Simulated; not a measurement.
Timings for CH3BeO: r²SCAN, CCSD(T) and more

CH3BeO (SMILES [CH2][Be][OH]) has 6 atoms, and is taken here as neutral and with spin multiplicity 2. A run at the CCSD(T)/def2-TZVP level (99 basis functions) finished in 36 s, on 1 thread of an Intel Xeon at 2.5 GHz (Skylake/Cascade Lake). Every run below took under a minute.

Neighbour distances: Be–O 1.41 Å, Be–C 1.65 Å, O–H 0.95 Å, C–H 1.10 Å. Single points, computed with an electronic-structure code. Settings: unrestricted. Each run used 1 thread of an Intel Xeon at 2.5 GHz (Skylake/Cascade Lake).

Method   Basis                       Energy (hartree)  Correlation energy (hartree)  Dipole (D)  Wall time  Notes
PBE0     def2-TZVPD (126 functions)  −129.77616        –                             0.94        9.0 s      also forces
CCSD(T)  def2-TZVP (99 functions)    −129.67618        −0.48785                      –           36 s       2 frozen orbitals

No ratio is drawn from the two times, since the runs differ in settings.

Another geometry was used too. Neighbour distances: Be–O 1.38 Å, Be–C 1.67 Å, O–H 0.94 Å, C–H 1.08 Å. Single point, computed with an electronic-structure code. Settings: def2-SVP (52 functions); unrestricted; no search from other starts. r²SCAN-D4 took 5.2 s on 1 thread of an Intel Xeon at 2.5 GHz (Skylake/Cascade Lake). Result: energy −129.70395 hartree.

A busy host probably lengthened the run of r²SCAN-D4.

The CCSD(T)/def2-TZVP run was launched with:
    dft run input.yaml --threads 1 --pin off --max-ram 2610MiB --events-out events.jsonl --progress --plain --runs-dir runs

Times are wall-clock times, each measured once on a host shared with other jobs, which makes it rough. The times of the program are those of a development build of December 2026. Unless noted, its times include a search for a lower state from other starts. Results belong to these settings; their convergence is not shown here.
